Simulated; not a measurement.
# Li10F10: results and run times by method

Li10F10 has 20 atoms, and is taken here as neutral and with spin multiplicity 3, which need not be its ground state. A run at the PBE0-D4/def2-SVP level (230 basis functions) finished in 40 s, on 4 threads of an Arm Neoverse V2. Every run below took under a minute.

Neighbour distances: Li–F 1.81 to 2.00 Å, Li–Li 2.41 to 2.72 Å. Single points, computed with an electronic-structure code. Settings: def2-SVP (230 functions); unrestricted; no search from other starts. Each one ran with 4 threads of an Arm Neoverse V2.
- PBE-D4 (started from an earlier run): 19 s; energy −1072.83361 hartree
- PBE0-D4: 40 s; energy −1072.82487 hartree

No ratio is drawn from the two times, since the runs differ in settings.

The PBE0-D4 run was launched with `dft run in.yaml --threads 4 --pin off --events-out ev --progress --plain --max-ram 6963MiB`.

Each time is the wall time of a single run on a host shared with other jobs, which makes it rough. The times of the program are those of a development build of December 2026. Results belong to these settings; their convergence is not shown here.
